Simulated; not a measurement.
# C4H8Br2 at 8 levels of theory: results, times and hardware

C4H8Br2 has 14 atoms, and is taken here with a charge of +1 and with spin multiplicity 2. A run at the CCSD(T)/def2-TZVPP level (332 basis functions) finished in 2.9 min, on one NVIDIA H100 GPU and 2 threads of an AMD EPYC 7R13 (Zen 3). Every run below took under five minutes.

Neighbour distances: C–Br 1.96 to 1.99 Å, C–C 1.51 to 1.52 Å, C–H 1.09 Å. Single points, computed with an electronic-structure code. Settings: unrestricted. Each one ran with one NVIDIA H100 GPU and 2 threads of an AMD EPYC 7R13 (Zen 3).

| Method | Basis | Energy (hartree) | Correlation energy (hartree) | Wall time | Notes |
| --- | --- | --- | --- | --- | --- |
| PBE-D4 | def2-TZVPP (332 functions) | −5304.29702 | – | 40 s |  |
| r²SCAN-D4 | def2-TZVPP (332 functions) | −5305.14800 | – | 52 s |  |
| B3LYP-D4 | def2-TZVPP (332 functions) | −5305.34762 | – | 41 s |  |
| PBE0-D4 | def2-TZVPP (332 functions) | −5304.48540 | – | 29 s |  |
| ωB97M-V | def2-TZVPP (332 functions) | −5304.87561 | – | 51 s |  |
| B2PLYP | def2-TZVPP (332 functions) | −5304.33500 | – | 15 s | 22 frozen orbitals |
| MP2 | def2-QZVPP (646 functions) | −5302.68452 | −1.89281 | 39 s | 22 frozen orbitals |
| CCSD(T) | def2-TZVPP (332 functions) | −5302.00456 | −1.31891 | 2.9 min | 22 frozen orbitals |

No ratio to PBE-D4/def2-TZVPP is drawn for the higher levels, because of different settings or searches for a lower state.

The CCSD(T)/def2-TZVPP run was launched with `dft run in.yaml --threads 2 --pin off --events-out ev --progress --plain --max-ram 32768MiB --backend cuda --devices 0, --max-vram 18GiB`.

Times are wall-clock times, each measured once on a shared host, where other jobs can slow it. Other jobs may have used the GPU too. The times of the program are those of a development build of December 2026. Unless noted, its times include a search for a lower state from other starts. Results belong to these settings; their convergence is not shown here.
